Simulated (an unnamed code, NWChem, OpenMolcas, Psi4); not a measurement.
# Timings for InHOCl2: PBE, CCSD(T) and more

InHOCl2 (SMILES [OH][In]([Cl])[Cl]) has 5 atoms, and is taken here as neutral and with spin multiplicity 3, which need not be its ground state. A run at the CCSD(T)/def2-SVP level (81 basis functions) took 1.8 min in the unnamed code, on 1 thread of an Arm Neoverse V2.

Neighbour distances: In–Cl 2.29 to 2.31 Å, In–O 1.96 Å, O–H 0.96 Å. Single points, run with the unnamed code. Settings: def2-SVP (81 functions); unrestricted; core potential. Each run used 1 thread of an Arm Neoverse V2.

| Method | Energy (hartree) | Correlation energy (hartree) | Wall time | Notes |
| --- | --- | --- | --- | --- |
| PBE | −1185.50395 | – | 93 s |  |
| SVWN5 | −1182.14436 | – | 37 s |  |
| r²SCAN | −1185.92975 | – | 2.0 min |  |
| HF | −1183.25223 | – | 30 s |  |
| B3LYP | −1186.03554 | – | 86 s |  |
| HSE06 | −1185.53875 | – | 1.9 min |  |
| ωB97M-V | −1185.80811 | – | 4.4 min |  |
| B2PLYP | −1185.29010 | – | 55 s | 15 frozen orbitals |
| MP2 | −1183.74059 | −0.48835 | 25 s | 15 frozen orbitals |
| RPA@PBE | −1184.05590 | −0.92667 | 2.4 min | 15 frozen orbitals |
| CCSD(T) | −1183.79441 | −0.54218 | 1.8 min | 15 frozen orbitals |

No ratio to PBE is drawn for the higher levels, because of different settings or searches for a lower state. MP2 gives 90 % of the correlation energy of CCSD(T).

The geometry is the same as above. Single points, run with Psi4 1.11. Settings: def2-SVP (81 functions); unrestricted; core potential.

| Method | Energy (hartree) | Correlation energy (hartree) | Dipole (D) | Hardware | Notes |
| --- | --- | --- | --- | --- | --- |
| TPSS | −1185.92826 | – | 2.04 | 1 thread, Intel Xeon 6975P-C (Granite Rapids) |  |
| HF | −1183.20960 | – | 6.67 | 1 thread, Intel Xeon 6975P-C (Granite Rapids) | also forces |
| ωB97X-V | −1185.71931 | – | 2.45 | 1 thread, Intel Xeon 6975P-C (Granite Rapids) |  |
| B2PLYP | −1185.28345 | – | – | 1 thread, Intel Xeon Platinum 8175M (Skylake) | 15 frozen orbitals; density fitting for correlation |
| MP3 | −1183.75474 | −0.54514 | – | 1 thread, Intel Xeon 6975P-C (Granite Rapids) | 15 frozen orbitals |

The geometry is the same as above. Single points, computed with OpenMolcas 26.06. Settings: def2-SVP (81 functions); core potential. Hardware for each run: 1 thread of an Intel Xeon Platinum 8259CL (Cascade Lake).

| Method | Energy (hartree) | Dipole (D) | Notes |
| --- | --- | --- | --- |
| PBE | −1185.50376 | 3.69 | unrestricted |
| r²SCAN | −1185.92969 | 2.19 | unrestricted |
| HF | −1183.25223 | 5.99 | unrestricted |
| B3LYP | −1186.03554 | 2.08 | unrestricted |
| CCSD(T) | −1183.79440 | – | 15 frozen orbitals; restricted open-shell |

The geometry is the same as above. Single points, run with NWChem 7.3.0. Settings: def2-SVP (81 functions); unrestricted; core potential. Hardware for each run: 1 thread of an Intel Xeon at 2.3 GHz.

| Method | Energy (hartree) | Correlation energy (hartree) | Dipole (D) | Notes |
| --- | --- | --- | --- | --- |
| SVWN5 | −1182.14030 | – | 2.03 |  |
| B3LYP | −1186.03354 | – | 2.79 |  |
| MP2 | −1183.72781 | −0.51800 | – | 15 frozen orbitals |

The CCSD(T) (unnamed code) run was launched with `dft run in.yaml --threads 1 --pin off --max-ram 3480MiB --events-out events.jsonl --progress --plain --runs-dir runs`.

Each time is the wall time of a single run on a host shared with other jobs, which makes it rough. The unnamed code was a development build of December 2026, and later builds may differ in speed. Unless noted, its times include a search for a lower state from other starts. The results hold for the settings shown, and need not be converged.
